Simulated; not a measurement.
# The cost of calculations on AlSi2H2

AlSi2H2 (SMILES [AlH2][Si]#[Si]) has 5 atoms, and is taken here as neutral and with spin multiplicity 2. A run at the CCSD(T)/def2-SVP level (64 basis functions) took 16 s, on 1 thread of an Intel Xeon Platinum 8488C (Sapphire Rapids).

Neighbour distances: Si–Si 2.17 Å, Al–Si 2.40 Å, Al–H 1.59 Å. Single points, computed with an electronic-structure code. Settings: unrestricted. Hardware for each run: 1 thread of an Intel Xeon Platinum 8488C (Sapphire Rapids).

| Method | Basis | Energy (hartree) | Correlation energy (hartree) | Wall time | Notes |
| --- | --- | --- | --- | --- | --- |
| MP2 | def2-TZVPP (154 functions) | −821.10617 | −0.24606 | 52 s | 15 frozen orbitals |
| CCSD(T) | def2-SVP (64 functions) | −820.84269 | −0.26460 | 16 s | 15 frozen orbitals |

No ratio is drawn from the two times, since the runs differ in settings. ⟨S²⟩ of the unrestricted determinant reaches 1.34, against 0.75 for a pure spin state. The T1 diagnostic reaches 0.082, so coupled cluster is less dependable here than usual.

Another geometry was used too. Neighbour distances: Si–Si 2.17 Å, Al–Si 2.39 Å, Al–H 1.60 Å. Single point, computed with an electronic-structure code. Settings: def2-SVP (64 functions); unrestricted; no search from other starts. r²SCAN-D4 took 4.5 s on 1 thread of an Intel Xeon Platinum 8488C (Sapphire Rapids). Result: energy −822.15122 hartree.

The CCSD(T)/def2-SVP run was launched with `dft run input.yaml --threads 1 --pin off --max-ram 2610MiB --events-out events.jsonl --progress --plain --runs-dir runs`.

Times are wall-clock times, each measured once on a shared host, where other jobs can slow it. The times of the program are those of a development build of December 2026. Unless noted, its times include a search for a lower state from other starts. The results hold for the settings shown, and need not be converged.
